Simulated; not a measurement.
# The cost of calculations on AlBSiO

AlBSiO has 4 atoms, and is taken here with a charge of +1 and with spin multiplicity 2. A run at the r²SCAN-D4/def2-SVP level (64 basis functions) finished in 3.6 s, on 1 thread of an Intel Xeon Platinum 8259CL (Cascade Lake). Every run below took under ten seconds.

Neighbour distances include: Al–Si 2.54 Å, Al–O 1.76 Å, B–Si 1.99 Å, Al–B 2.50 Å. Single points, computed with an electronic-structure code. Settings: unrestricted. Each run used 1 thread of an Intel Xeon Platinum 8259CL (Cascade Lake).
- r²SCAN-D4 (def2-SVP, 64 functions; no search from other starts): 3.6 s; energy −631.31768 hartree
- HF (STO-3G, 28 functions): 1.8 s; energy −622.65212 hartree

No ratio is drawn from the two times, since the runs differ in settings. ⟨S²⟩ of the unrestricted determinant reaches 1.39, against 0.75 for a pure spin state.

The r²SCAN-D4/def2-SVP run was launched with `dft run input.yaml --threads 1 --pin off --max-ram 2610MiB --events-out events.jsonl --progress --plain --runs-dir runs`.

Each time is the wall time of a single run on a host shared with other jobs, which makes it rough. The program was a development build of December 2026, and later builds may differ in speed. Unless noted, its times include a search for a lower state from other starts. The results hold for the settings shown, and need not be converged.
